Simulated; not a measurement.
# How long does CCSD(T) take for Sn2Te3?

Sn2Te3 has 5 atoms, and is taken here as neutral and with spin multiplicity 1. A run at the CCSD(T)/def2-SVP level (130 basis functions) took 46 s, on 4 threads of an Arm Neoverse V2, building on an earlier run.

Neighbour distances: Te–Te 2.73 Å, Sn–Te 2.74 to 2.76 Å. Single points, run with an electronic-structure code. Settings: no search from other starts. Each run used 4 threads of an Arm Neoverse V2.

| Method | Basis | Energy (hartree) | Correlation energy (hartree) | HOMO–LUMO gap (eV) | Dipole (D) | Wall time | Notes |
| --- | --- | --- | --- | --- | --- | --- | --- |
| LDA | def2-TZVP (250 functions) | −1231.10582 | – | 1.99 | – | 2.2 s | core potential; started from an earlier run |
| PBE-D4 | def2-TZVP (250 functions) | −1232.90423 | – | 2.03 | 0.48 | 4.8 s | core potential; started from an earlier run; also forces |
| r²SCAN-D4 | def2-TZVP (250 functions) | −1233.37901 | – | 2.23 | – | 9.0 s | core potential; started from an earlier run |
| HF | STO-3G (135 functions) | −31568.23174 | – | 8.33 | – | 4.2 s |  |
| LC-ωPBE | def2-TZVP (250 functions) | −1233.00556 | – | 7.17 | – | 6.5 s | core potential; started from an earlier run |
| PBE0-D4 | def2-TZVP (250 functions) | −1232.95868 | – | 3.35 | – | 10 s | core potential; started from an earlier run |
| r²SCAN0-D4 | def2-TZVP (250 functions) | −1233.23409 | – | 3.49 | – | 13 s | core potential; started from an earlier run |
| MP2 | def2-TZVP (250 functions) | −1229.90383 | −1.99270 | – | – | 10 s | 20 frozen orbitals; core potential; started from an earlier run |
| CCSD(T) | def2-SVP (130 functions) | −1228.45535 | −0.58767 | – | – | 46 s | 20 frozen orbitals; core potential; started from an earlier run |

No ratio to PBE-D4/def2-TZVP is drawn for the higher levels, since the runs differ in settings.

The CCSD(T)/def2-SVP run was launched with `dft run in.yaml --threads 4 --pin off --events-out ev --progress --plain --max-ram 4787MiB`.

Each time is the wall time of a single run on a shared host, where other jobs can slow it. The program was a development build of December 2026, and later builds may differ in speed. The results hold for the settings shown, and need not be converged.
